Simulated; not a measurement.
# C3H6BBrO at 3 levels of theory: results, times and hardware

C3H6BBrO (SMILES C=CB(Br)OC) has 12 atoms, and is taken here as neutral and with spin multiplicity 1. A run at the CCSD(T)/def2-SVP level (132 basis functions) took 24 s, on 4 threads of an Arm Neoverse V1. Every run below took under a minute.

Neighbour distances include: B–Br 1.97 Å, C–O 1.41 Å, B–O 1.34 Å, C–C 1.34 Å. Single points, run with an electronic-structure code. Each run used 4 threads of an Arm Neoverse V1.
- MP2 (def2-TZVPP, 287 functions; 14 frozen orbitals): 7.2 s; energy −2790.31728 hartree, correlation energy −1.10072 hartree
- CCSD(T) (def2-SVP, 132 functions; 14 frozen orbitals): 24 s; energy −2789.63140 hartree, correlation energy −0.97499 hartree

No cost ratio is given, since the runs differ in settings.

Another geometry was used too. Neighbour distances include: B–Br 1.92 Å, C–O 1.41 Å, B–O 1.32 Å, C–C 1.33 Å. Single point, run with an electronic-structure code. Settings: def2-SVP (132 functions); no search from other starts. r²SCAN-D4 took 1.7 s on 4 threads of an Arm Neoverse V1. Result: energy −2791.61491 hartree.

The CCSD(T)/def2-SVP run was launched with `dft run input.yaml --threads 4 --pin off --max-ram 7830MiB --events-out events.jsonl --progress --plain --runs-dir runs`.

Each time is the wall time of a single run on a shared host, where other jobs can slow it. The times of the program are those of a development build of December 2026. Unless noted, its times include a search for a lower state from other starts. Results belong to these settings; their convergence is not shown here.
